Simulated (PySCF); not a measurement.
# C6H8F2O: results and run times by method

C6H8F2O (SMILES FCC1CC=COC1F) has 17 atoms, and is taken here as neutral and with spin multiplicity 1. An NMR calculation at the PBE0/pcSseg-1 level (193 basis functions) needed 47 s in PySCF, on 1 thread of an Arm Neoverse N1. Every run below took under a minute.

Neighbour distances: C–F 1.37 Å, C–O 1.36 to 1.39 Å, C–C 1.32 to 1.53 Å, C–H 1.08 to 1.10 Å. NMR calculations with field gradients, computed with PySCF 2.14.0 (with in-house routines). Settings: pcSseg-1 (193 functions); density fitting. Each run used 1 thread of an Arm Neoverse N1.

| Method | Mean C shielding (ppm) | Mean H shielding (ppm) | HOMO–LUMO gap (eV) | Wall time |
| --- | --- | --- | --- | --- |
| PBE0 | 101.3 | 27.52 | 7.44 | 47 s |
| X3LYP | 94.9 | 27.62 | 7.12 | 49 s |

No cost ratio is given, since the runs differ in settings.

Times are wall-clock times, each measured once on a host shared with other jobs, which makes it rough. Results belong to these settings; their convergence is not shown here.
